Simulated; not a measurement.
# What PBE and CCSD(T) cost for C3H3O

C3H3O (SMILES C#CO[CH2+]) has 7 atoms, and is taken here with a charge of +1 and with spin multiplicity 1. A run at the CCSD(T)/def2-TZVPP level (166 basis functions) took 24 s, on 2 threads of an Arm Neoverse V2.

Neighbour distances: C–O 1.26 to 1.32 Å, C–C 1.19 Å, C–H 1.07 to 1.09 Å. Single points, computed with an electronic-structure code. Settings: def2-TZVPP (166 functions). Each run used 2 threads of an Arm Neoverse V2.
- PBE-D4: 1.1 s; energy −190.74084 hartree
- r²SCAN-D4: 2.5 s; energy −190.85339 hartree
- B3LYP-D4: 1.9 s; energy −190.97333 hartree
- PBE0-D4: 1.6 s; energy −190.73902 hartree, HOMO–LUMO gap 4.56 eV
- ωB97M-V: 4.7 s; energy −190.89317 hartree
- CCSD(T) (4 frozen orbitals): 24 s; energy −190.57770 hartree, correlation energy −0.71607 hartree

At the same numerical settings on the same kind of machine, r²SCAN-D4 took about 2.2 times as long as PBE-D4, ωB97M-V about 4.3 times and CCSD(T) about 21 times.

The CCSD(T) run was launched with `dft run in.yaml --threads 2 --pin off --events-out ev --progress --plain --max-ram 4352MiB`.

Each time is the wall time of a single run on a shared host, where other jobs can slow it. The program was a development build of December 2026, and later builds may differ in speed. Unless noted, its times include a search for a lower state from other starts. Results belong to these settings; their convergence is not shown here.
